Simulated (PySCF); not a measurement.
The cost of calculations on C6H9Br

C6H9Br (SMILES BrC12CCC(C1)C2) has 16 atoms, and is taken here as neutral and with spin multiplicity 1. A TDDFT calculation at the PBE0/def2-SVPD level (233 basis functions) finished in 43 s in PySCF, on 1 thread of an Arm Neoverse V2. Every run below took under a minute.

Neighbour distances: C–Br 1.94 Å, C–C 1.53 to 1.55 Å, C–H 1.09 Å. TDDFT calculation with polarisability and fields on a grid, run with PySCF 2.14.0 (with in-house routines). Settings: def2-SVPD (233 functions); density fitting. PBE0 (6 singlets and 2 triplets) took 43 s on 1 thread of an Arm Neoverse V2. Result: lowest singlet excitation 6.28 eV, HOMO–LUMO gap 7.77 eV.

Neighbour distances: C–Br 1.94 Å, C–C 1.53 to 1.55 Å, C–H 1.09 Å. Single point, run with PySCF 2.14.0 (with in-house routines). Settings: def2-SVP (161 functions); density fitting; continuum solvent, water. LC-ωPBE took 11 s on 1 thread of an Intel Xeon Platinum 8581C (Emerald Rapids). Result: energy −2807.21624 hartree, HOMO–LUMO gap 13.48 eV, dipole 2.93 D.

Each time is the wall time of a single run on a shared host, where other jobs can slow it. Results belong to these settings; their convergence is not shown here.
